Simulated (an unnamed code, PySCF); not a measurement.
C4H9Cl: results and run times by method

C4H9Cl (SMILES CC(C)CCl) has 14 atoms, and is taken here as neutral and with spin multiplicity 3, which need not be its ground state. A run at the CCSD(T)/def2-SVP level (119 basis functions) took 5.3 min in the unnamed code, on 1 thread of an Intel Xeon Platinum 8488C (Sapphire Rapids).

Neighbour distances: C–Cl 1.79 Å, C–C 1.52 Å, C–H 1.09 to 1.10 Å. Single points, run with the unnamed code. Settings: def2-SVP (119 functions); unrestricted. Each one ran with 1 thread of an Intel Xeon Platinum 8488C (Sapphire Rapids).

Method     Energy (hartree)  Correlation energy (hartree)  Wall time  Notes
PBE        −617.11537        –                             36 s
SVWN5      −614.54563        –                             17 s
r²SCAN     −617.39734        –                             83 s
HF         −615.69379        –                             20 s
B3LYP      −617.54374        –                             45 s
BHLYP      −617.41554        –                             30 s
CAM-B3LYP  −617.43399        –                             50 s
B2PLYP     −617.17559        –                             48 s       9 frozen orbitals
MP2        −616.39427        −0.70048                      22 s       9 frozen orbitals
CCSD(T)    −616.48836        −0.79457                      5.3 min    9 frozen orbitals

No ratio to PBE is drawn for the higher levels, because of different settings or searches for a lower state. MP2 gives 88 % of the correlation energy of CCSD(T).

Another geometry was used too. Neighbour distances: C–Cl 1.78 Å, C–C 1.52 to 1.53 Å, C–H 1.09 to 1.10 Å. Single points, run with PySCF 2.14.0. Settings: def2-SVP (119 functions); unrestricted.

Method  Energy (hartree)  Dipole (D)  Notes
PBE     −617.11390        0.35
r²SCAN  −617.39598        0.30
B3LYP   −617.54240        0.62
B2PLYP  −617.17319        –           9 frozen orbitals

The CCSD(T) run was launched with:
    dft run molecule.yaml --threads 1 --pin off --max-ram 3480MiB --events-out events.jsonl --progress --plain --runs-dir runs

Times are wall-clock times, each measured once on a shared host, where other jobs can slow it. The times of the unnamed code are those of a development build of December 2026. Unless noted, its times include a search for a lower state from other starts. Results belong to these settings; their convergence is not shown here.
